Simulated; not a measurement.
# CH4NSn: results and run times by method

CH4NSn (SMILES [CH+]=[N][SnH3]) has 7 atoms, and is taken here with a charge of +1 and with spin multiplicity 1. A run at the CCSD(T)/def2-TZVPP level (168 basis functions) needed 56 s, on 2 threads of an Arm Neoverse V1. Every run below took under a minute.

Neighbour distances: Sn–N 2.22 Å, C–N 1.14 Å, Sn–H 1.68 Å, C–H 1.08 Å. Single points, computed with an electronic-structure code. Settings: def2-TZVPP (168 functions); core potential. Hardware for each run: 2 threads of an Arm Neoverse V1.

| Method | Energy (hartree) | Correlation energy (hartree) | HOMO–LUMO gap (eV) | Wall time | Notes |
| --- | --- | --- | --- | --- | --- |
| PBE-D4 | −309.16752 | – | – | 1.9 s |  |
| r²SCAN-D4 | −309.31352 | – | – | 3.7 s |  |
| B3LYP-D4 | −309.37573 | – | – | 2.7 s |  |
| PBE0-D4 | −309.18110 | – | 8.50 | 2.6 s |  |
| ωB97M-V | −309.20333 | – | – | 9.0 s |  |
| CCSD(T) | −308.46443 | −0.69860 | – | 56 s | 6 frozen orbitals |

With matching settings and hardware, r²SCAN-D4 took about 2.0 times as long as PBE-D4, ωB97M-V about 4.8 times and CCSD(T) about 30 times.

The CCSD(T) run was launched with `dft run in.yaml --threads 2 --pin off --events-out ev --progress --plain --max-ram 4352MiB`.

Each time is the wall time of a single run on a host shared with other jobs, which makes it rough. The times of the program are those of a development build of December 2026. Unless noted, its times include a search for a lower state from other starts. Results belong to these settings; their convergence is not shown here.
